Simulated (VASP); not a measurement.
# Timings for Li16HF15: LDA and HSE06

The system is a supercell of composition Li16HF15. A run at the HSE06 level (32 atoms, 2×2×2 k mesh) finished in 4.0 min in VASP, on one NVIDIA H100 GPU and 1 MPI rank on an Intel Xeon Platinum 8481C (Sapphire Rapids).

Cell: 32 atoms, edges of 6.977 Å, angles of 109.5°, 8.17 Å³ per atom. Single point with forces and stress, computed with VASP 6.6.1. Settings: plane waves to 520 eV with PAW (F, H, Li_sv); a 2×2×2 k mesh; no spin polarisation. HSE06 (PRECFOCK = Fast) took 4.0 min on one NVIDIA H100 GPU and 1 MPI rank on an Intel Xeon Platinum 8481C (Sapphire Rapids). Result: gap 8.87 eV, largest force 0.065 eV/Å.

The time of HSE06 includes a first step with PBE, which took 33 s.

Another structure of this composition: 32 atoms, edges of 6.770 Å, angles of 109.5°, 7.47 Å³ per atom. Single point with forces and stress, computed with VASP 6.6.1. Settings: plane waves to 520 eV with PAW (F, H, Li_sv); a 1×1×1 k mesh; no spin polarisation. LDA took 23 s with 1 MPI rank on an Intel Xeon 6975P-C (Granite Rapids). Result: gap 7.72 eV, largest force 0.010 eV/Å.

Each step of the HSE06 run was launched with `mpirun -np 1 vasp_std > vasp.out`.

Times are wall-clock times, each measured once on a host shared with other jobs, which makes it rough. Other jobs may have used the GPU too. Gaps lie between the cell's highest filled and lowest empty level on the k mesh. The 1×1×1 mesh is coarse, and a denser one would cost more. Results belong to these settings; their convergence is not shown here.
